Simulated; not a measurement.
# Ir15 at 2 levels of theory: results, times and hardware

The system is a supercell of composition Ir15. A run at the r²SCAN level (15 atoms, 3×3×3 k mesh) took 17 s, on 8 threads of an Intel Xeon Platinum 8259CL (Cascade Lake).

Cell: 15 atoms, edges of 6.703 Å, angles of 109.5°, 15.46 Å³ per atom. Single points with forces, run with an electronic-structure code. Settings: no spin polarisation. Each one ran with 8 threads of an Intel Xeon Platinum 8259CL (Cascade Lake).

| Method | Basis | k mesh | Gap (eV) | Largest force (eV/Å) | Wall time |
| --- | --- | --- | --- | --- | --- |
| PBE | PAW (an earlier set), 420 eV | 6×6×6 | none | 0.067 | 48 s |
| r²SCAN | PAW (an earlier set), 500 eV | 3×3×3 | none | 0.111 | 17 s |

No ratio is drawn from the two times, since the runs differ in settings.

The r²SCAN run was launched with `dft run input.yaml --threads 8 --pin off --max-ram 18841MiB --backend cpu --events-out ev --progress --plain --runs-dir out`.

Each time is the wall time of a single run on a shared host, where other jobs can slow it. The times of the program are those of a development build of December 2026. Results belong to these settings; their convergence is not shown here.
